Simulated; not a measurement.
# Mg2H at 4 levels of theory: results, times and hardware

Mg2H has 3 atoms, and is taken here with a charge of −1 and with spin multiplicity 1. A run at the CCSD(T)/def2-TZVPD level (79 basis functions) took 2.3 s, on 4 threads of an Arm Neoverse V2, building on an earlier run. Every run below took under ten seconds.

Neighbour distances: Mg–Mg 3.05 Å, Mg–H 1.74 Å. Single points, computed with an electronic-structure code. Settings: def2-TZVPD (79 functions). Each run used 4 threads of an Arm Neoverse V2.

| Method | Energy (hartree) | Correlation energy (hartree) | HOMO–LUMO gap (eV) | Wall time | Notes |
| --- | --- | --- | --- | --- | --- |
| PBE-D4 | −400.48242 | – | 0.50 | 0.40 s | no search from other starts; started from an earlier run |
| r²SCAN-D4 | −400.66559 | – | 0.63 | 1.1 s | no search from other starts; started from an earlier run |
| PBE0-D4 | −400.51888 | – | 1.52 | 0.50 s |  |
| CCSD(T) | −400.20350 | −0.44667 | – | 2.3 s | 2 frozen orbitals; no search from other starts; started from an earlier run |

No ratio to PBE-D4 is drawn for r²SCAN-D4, PBE0-D4 or CCSD(T), because of different settings or a start from an earlier run. The highest filled level lies above zero in at least one run, where the extra charge is then held only by the finite basis.

The CCSD(T) run was launched with `dft run in.yaml --threads 4 --pin off --events-out ev --progress --plain --max-ram 3916MiB`.

Each time is the wall time of a single run on a shared host, where other jobs can slow it. The program was a development build of December 2026, and later builds may differ in speed. Unless noted, its times include a search for a lower state from other starts. Results belong to these settings; their convergence is not shown here.
